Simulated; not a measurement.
# Timings for C3H12OSiZr: PBE, CCSD(T) and more

C3H12OSiZr has 18 atoms, and is taken here as neutral and with spin multiplicity 1. A run at the CCSD(T)/def2-SVP level (165 basis functions) took 61 s, on 4 threads of an Arm Neoverse V2, building on an earlier run. Every run below took under five minutes.

Neighbour distances include: Zr–O 1.94 Å, Zr–C 2.22 Å, Si–O 1.66 Å, Si–H 1.49 Å. Single points, computed with an electronic-structure code. Settings: no search from other starts; core potential; started from an earlier run. Each run used 4 threads of an Arm Neoverse V2.

| Method | Basis | Energy (hartree) | Correlation energy (hartree) | HOMO–LUMO gap (eV) | Dipole (D) | Wall time | Notes |
| --- | --- | --- | --- | --- | --- | --- | --- |
| PBE-D4 | def2-TZVP (273 functions) | −533.10805 | – | 4.34 | – | 3.0 s |  |
| revPBE-D4 | def2-TZVP (273 functions) | −533.44881 | – | 4.39 | – | 3.0 s |  |
| r²SCAN-D4 | def2-TZVP (273 functions) | −533.38532 | – | 4.89 | 0.09 | 7.5 s | also forces |
| PBE0-D4 | def2-TZVP (273 functions) | −533.13472 | – | 6.64 | – | 4.7 s |  |
| MP2 | def2-TZVP (273 functions) | −532.30399 | −1.19384 | – | – | 4.4 s | 9 frozen orbitals |
| RPA@PBE | def2-TZVP (273 functions) | −532.99057 | −1.96801 | – | – | 9.5 s | 9 frozen orbitals |
| CCSD(T) | def2-SVP (165 functions) | −531.85512 | −1.08477 | – | – | 61 s | 9 frozen orbitals |

No ratio to PBE-D4/def2-TZVP is drawn for the higher levels, because of different settings or a start from an earlier run.

The CCSD(T)/def2-SVP run was launched with `dft run in.yaml --threads 4 --pin off --events-out ev --progress --plain --max-ram 4787MiB`.

Each time is the wall time of a single run on a host shared with other jobs, which makes it rough. The times of the program are those of a development build of December 2026. The results hold for the settings shown, and need not be converged.
